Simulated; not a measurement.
# How long does PBE0 take for C35H30S7?

C35H30S7 has 72 atoms, and is taken here with a charge of +1 and with spin multiplicity 2. A run at the PBE0-D4/def2-SVP level (766 basis functions) needed 18 s, on one NVIDIA H100 GPU and 4 threads of an AMD EPYC 7R13 (Zen 3). Every run below took under a minute.

Neighbour distances: C–S 1.73 to 1.76 Å, C–C 1.38 to 1.50 Å, C–H 1.10 to 1.11 Å. Single points, run with an electronic-structure code. Settings: def2-SVP (766 functions); unrestricted; no search from other starts; density fitting. Each run used one NVIDIA H100 GPU and 4 threads of an AMD EPYC 7R13 (Zen 3).

| Method | Energy (hartree) | Wall time | Notes |
| --- | --- | --- | --- |
| PBE-D4 | −4134.33689 | 16 s | started from an earlier run |
| PBE0-D4 | −4134.65673 | 18 s |  |

No ratio is drawn from the two times, since the runs differ in settings.

The PBE0-D4 run was launched with `dft run in.yaml --threads 4 --pin off --events-out ev --progress --plain --max-ram 66560MiB --backend cuda --devices 0, --max-vram 37GiB`.

Each time is the wall time of a single run on a shared host, where other jobs can slow it. Other jobs may have used the GPU too. The program was a development build of December 2026, and later builds may differ in speed. Results belong to these settings; their convergence is not shown here.
